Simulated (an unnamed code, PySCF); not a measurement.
# C4H9NO: results and run times by method

C4H9NO (SMILES CC(C)C(N)=O) has 15 atoms, and is taken here as neutral and with spin multiplicity 3, which need not be its ground state.

Neighbour distances include: C–O 1.21 Å, C–N 1.35 Å, C–C 1.53 Å, N–H 1.00 to 1.01 Å. Single points, computed with PySCF 2.14.0. Settings: unrestricted. Each run used 1 thread of an Arm Neoverse V2.

| Method | Basis | Energy (hartree) | Dipole (D) | Wall time | Notes |
| --- | --- | --- | --- | --- | --- |
| PBE | 6-31G* (102 functions) | −287.26671 | 2.56 | 2.0 min |  |
| revPBE | 6-31G* (102 functions) | −287.54156 | 2.21 | 2.1 min |  |
| TPSS | 6-31G* (102 functions) | −287.67521 | 2.21 | 4.2 min |  |
| r²SCAN | 6-31G* (102 functions) | −287.46593 | 2.18 | 4.6 min |  |
| HF | 3-21G (72 functions) | −284.27327 | 3.09 | 1.6 s |  |
| B3LYP | 6-31G* (102 functions) | −287.62155 | 4.01 | 1.9 min |  |
| M06-2X | 6-31G* (102 functions) | −287.47460 | 3.88 | 4.1 min |  |
| PBE0 | 6-31G* (102 functions) | −287.28912 | 3.98 | 1.8 min |  |
| B2PLYP | 6-31G* (102 functions) | −287.28609 | – | 2.2 min | 6 frozen orbitals |

At the same numerical settings on the same kind of machine, r²SCAN/6-31G* took about 2.3 times as long as PBE/6-31G*, PBE0/6-31G* about as long and B2PLYP/6-31G* about 1.1 times.

Another geometry was used too. Neighbour distances include: C–O 1.21 Å, C–N 1.36 Å, C–C 1.52 Å, N–H 1.00 to 1.01 Å. Single points, run with the unnamed code. Settings: unrestricted.

| Method | Basis | Energy (hartree) | Correlation energy (hartree) | Notes |
| --- | --- | --- | --- | --- |
| HF | 3-21G (72 functions) | −284.29711 | – |  |
| B3LYP | 6-31G* (108 functions) | −287.64158 | – |  |
| MP2 | 3-21G (72 functions) | −284.82553 | −0.52845 | 6 frozen orbitals |
| CCSD(T) | 3-21G (72 functions) | −284.90156 | −0.60448 | 6 frozen orbitals |

No ratio to HF/3-21G is drawn for B3LYP/6-31G*, MP2/3-21G or CCSD(T)/3-21G, since the runs differ in hardware or settings. MP2/3-21G gives 87 % of the correlation energy of CCSD(T)/3-21G.

The CCSD(T)/3-21G run was launched with `dft run molecule.yaml --threads 1 --pin off --max-ram 3480MiB --events-out events.jsonl --progress --plain --runs-dir runs`.

Times are wall-clock times, each measured once on a shared host, where other jobs can slow it. Results belong to these settings; their convergence is not shown here.
